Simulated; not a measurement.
# How long does r²SCAN take for SnGeSiH5F?

SnGeSiH5F (SMILES [F][GeH]([SiH3])[SnH]) has 9 atoms, and is taken here as neutral and with spin multiplicity 1. A run at the r²SCAN-D4/def2-SVP level (115 basis functions) finished in 1.3 s, on 2 threads of an Intel Xeon 6975P-C (Granite Rapids).

Neighbour distances include: Sn–Ge 2.67 Å, Ge–Si 2.40 Å, Ge–F 1.84 Å, Sn–H 1.80 Å. Single points, computed with an electronic-structure code. Each run used 2 threads of an Intel Xeon 6975P-C (Granite Rapids).

| Method | Basis | Energy (hartree) | HOMO–LUMO gap (eV) | Wall time | Notes |
| --- | --- | --- | --- | --- | --- |
| r²SCAN-D4 | def2-SVP (115 functions) | −2683.21917 | 1.98 | 1.3 s | no search from other starts; core potential |
| HF | STO-3G (64 functions) | −8401.57801 | – | 0.46 s |  |

No ratio is drawn from the two times, since the runs differ in settings.

The r²SCAN-D4/def2-SVP run was launched with `dft run input.yaml --threads 2 --pin off --max-ram 4350MiB --events-out events.jsonl --progress --plain --runs-dir runs`.

Times are wall-clock times, each measured once on a shared host, where other jobs can slow it. The program was a development build of December 2026, and later builds may differ in speed. Unless noted, its times include a search for a lower state from other starts. The results hold for the settings shown, and need not be converged.
